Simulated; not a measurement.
B16P16O at 4 levels of theory: results, times and hardware

The system is a supercell of composition B16P16O with a charge of −2 per cell. A run at the HSE06 level (33 atoms, 1×1×1 shifted k mesh) finished in 17 s, on 8 threads of an Intel Xeon Platinum 8259CL (Cascade Lake). Every run below took under a minute.

Cell: 33 atoms, edges of 7.878 Å, angles of 109.5°, 11.40 Å³ per atom. Single points with forces, run with an electronic-structure code. Settings: no spin polarisation. Each run used 8 threads of an Intel Xeon Platinum 8259CL (Cascade Lake).

Method  Basis                         k mesh         Gap (eV)  Largest force (eV/Å)  Wall time
LDA     PAW (an earlier set), 420 eV  1×1×1 shifted  1.64      0.308                 2.7 s
PBE     PAW (an earlier set), 420 eV  2×2×2 shifted  0.51      0.565                 4.6 s
r²SCAN  PAW (an earlier set), 500 eV  1×1×1 shifted  1.87      0.230                 5.7 s
HSE06   PAW (an earlier set), 420 eV  1×1×1 shifted  2.45      0.430                 17 s

No ratio to PBE is drawn for r²SCAN or HSE06, since the runs differ in settings. The gap is 0.81 eV wider with HSE06 than with LDA. At one k point in this cell, the results of HSE06 may be off.

The HSE06 run was launched with:
    dft run input.yaml --threads 8 --pin off --max-ram 19783MiB --backend cpu --events-out ev --progress --plain --runs-dir out

Times are wall-clock times, each measured once on a shared host, where other jobs can slow it. The program was a development build of December 2026, and later builds may differ in speed. Gaps lie between the cell's highest filled and lowest empty level on the k mesh. The 1×1×1 mesh is coarse, and a denser one would cost more. Results belong to these settings; their convergence is not shown here.
